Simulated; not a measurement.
# B2Si2NH9: results and run times by method

B2Si2NH9 has 14 atoms, and is taken here as neutral and with spin multiplicity 1. A run at the CCSD(T)/def2-SVP level (123 basis functions) finished in 14 s, on 2 threads of an Arm Neoverse V2. Every run below took under a minute.

Neighbour distances include: Si–N 1.77 to 1.82 Å, B–Si 2.00 Å, B–N 1.38 Å, Si–H 1.49 to 1.50 Å. Single points, computed with an electronic-structure code. Hardware for each run: 2 threads of an Arm Neoverse V2.

| Method | Basis | Energy (hartree) | Correlation energy (hartree) | Wall time | Notes |
| --- | --- | --- | --- | --- | --- |
| MP2 | def2-TZVPP (303 functions) | −687.69380 | −0.68200 | 11 s | 13 frozen orbitals |
| CCSD(T) | def2-SVP (123 functions) | −687.33119 | −0.64660 | 14 s | 13 frozen orbitals |

No cost ratio is given, since the runs differ in settings.

The CCSD(T)/def2-SVP run was launched with `dft run input.yaml --threads 2 --pin off --max-ram 5220MiB --events-out events.jsonl --progress --plain --runs-dir runs`.

Times are wall-clock times, each measured once on a shared host, where other jobs can slow it. The program was a development build of December 2026, and later builds may differ in speed. Unless noted, its times include a search for a lower state from other starts. Results belong to these settings; their convergence is not shown here.
